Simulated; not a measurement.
# The cost of calculations on In8Sb5As3

The system is a crystal of composition In8Sb5As3. A run at the r²SCAN level (16 atoms, 6×6×6 k mesh) took 89 s, on 4 threads of an Intel Xeon Platinum 8488C (Sapphire Rapids).

Cell: 16 atoms, space group R3m, edges of 8.993, 8.993 and 8.998 Å, angles of 60°, 32.17 Å³ per atom. Single points with forces, stress and bands on a path, computed with an electronic-structure code. Settings: a 6×6×6 k mesh; no spin polarisation. Each run used 4 threads of an Intel Xeon Platinum 8488C (Sapphire Rapids).
- PBEsol (plane waves to 420 eV with PAW): 55 s; no gap, pressure 0.0 GPa, largest force 0.001 eV/Å
- r²SCAN (plane waves to 500 eV with PAW): 89 s; no gap, pressure 0.7 GPa, largest force 0.006 eV/Å

No cost ratio is given, since the runs differ in settings.

The r²SCAN run was launched with `dft run input.yaml --threads 4 --pin off --max-ram 10240MiB --backend cpu --events-out ev --progress --plain --runs-dir out`.

Times are wall-clock times, each measured once on a shared host, where other jobs can slow it. The times of the program are those of a development build of December 2026. The results hold for the settings shown, and need not be converged.
